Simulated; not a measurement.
# The cost of calculations on PdP2

The system is a crystal of composition PdP2. A relaxation of cell and atoms at the r²SCAN+rVV10 level (3 atoms, 8×8×8 k mesh) finished in 20 s, on 2 threads of an Arm Neoverse V2. Every run below took under a minute.

Starting cell: 3 atoms, space group Fm-3m, edges of 4.092 Å, angles of 60°, 16.15 Å³ per atom. Relaxation of cell and atoms, computed with an electronic-structure code. Further output: fields on a grid. Settings: plane waves to 500 eV with PAW; an 8×8×8 k mesh; no spin polarisation. r²SCAN+rVV10 took 20 s on 2 threads of an Arm Neoverse V2. Result: relaxed volume 16.45 Å³/atom, no gap.

Starting cell: 3 atoms, space group R-3m, edges of 5.196 Å, angles of 39.2°, 16.83 Å³ per atom. Relaxation of cell and atoms, run with an electronic-structure code. Settings: plane waves to 420 eV with PAW; an 8×8×8 k mesh; no spin polarisation. PBEsol took 20 s on 2 threads of an Arm Neoverse V2. Result: relaxed volume 16.15 Å³/atom, no gap.

The r²SCAN+rVV10 run was launched with `dft run input.yaml --threads 2 --pin off --max-ram 2211MiB --backend cpu --events-out ev --progress --plain --runs-dir out`.

Times are wall-clock times, each measured once on a host shared with other jobs, which makes it rough. The times of the program are those of a development build of December 2026. The results hold for the settings shown, and need not be converged.
